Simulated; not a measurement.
# How long does CCSD(T) take for CHGeSb?

CHGeSb (SMILES [GeH][C]#[Sb]) has 4 atoms, and is taken here as neutral and with spin multiplicity 1. A run at the CCSD(T)/def2-TZVPP level (143 basis functions) needed 73 s, on 1 thread of an Arm Neoverse V1. Every run below took under five minutes.

Neighbour distances: C–Sb 1.90 Å, Ge–C 1.90 Å, Ge–H 1.63 Å. Single points, run with an electronic-structure code. Hardware for each run: 1 thread of an Arm Neoverse V1.

| Method | Basis | Energy (hartree) | Wall time | Notes |
| --- | --- | --- | --- | --- |
| r²SCAN-D4 | def2-SVP (77 functions) | −2355.62306 | 2.2 s | no search from other starts; core potential |
| HF | STO-3G (51 functions) | −8340.93814 | 0.80 s |  |

No cost ratio is given, since the runs differ in settings.

Another geometry was used too. Neighbour distances: C–Sb 1.89 Å, Ge–C 1.89 Å, Ge–H 1.59 Å. Single point, run with an electronic-structure code. Settings: def2-TZVPP (143 functions); core potential. CCSD(T) (14 frozen orbitals) took 73 s on 1 thread of an Arm Neoverse V1. Result: energy −2353.73532 hartree, correlation energy −0.76298 hartree.

The CCSD(T)/def2-TZVPP run was launched with `dft run input.yaml --threads 1 --pin off --max-ram 2610MiB --events-out events.jsonl --progress --plain --runs-dir runs`.

Each time is the wall time of a single run on a host shared with other jobs, which makes it rough. The times of the program are those of a development build of December 2026. Unless noted, its times include a search for a lower state from other starts. The results hold for the settings shown, and need not be converged.
